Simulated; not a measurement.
# The cost of calculations on Zr7ZnO15

The system is a supercell of composition Zr7ZnO15. A run at the HSE06 level (23 atoms, 1×1×1 shifted k mesh) took 19 s, on one NVIDIA H100 GPU and 2 threads of an AMD EPYC 7R13 (Zen 3), building on an earlier run.

Cell: 23 atoms, edges of 7.358 Å, angles of 121°, 121° and 88.2°, 12.05 Å³ per atom. Single points with forces, computed with an electronic-structure code. Settings: a 1×1×1 shifted k mesh; no spin polarisation. Each one ran with one NVIDIA H100 GPU and 2 threads of an AMD EPYC 7R13 (Zen 3).

| Method | Basis | Gap (eV) | Largest force (eV/Å) | Wall time | Notes |
| --- | --- | --- | --- | --- | --- |
| PBE | PAW (an earlier set), 550 eV | 3.45 | 0.030 | 7.2 s |  |
| r²SCAN | PAW (an earlier set), 500 eV | 3.82 | 0.210 | 7.9 s |  |
| HSE06 | PAW (an earlier set), 420 eV | 5.00 | 0.300 | 19 s | started from an earlier run; also populations and analysis of states |

No ratio to PBE is drawn for r²SCAN or HSE06, since the runs differ in settings.

Times are wall-clock times, each measured once on a host shared with other jobs, which makes it rough. Other jobs may have used the GPU too. The times of the program are those of a development build of December 2026. Gaps lie between the cell's highest filled and lowest empty level on the k mesh. The 1×1×1 mesh is coarse, and a denser one would cost more. Results belong to these settings; their convergence is not shown here.
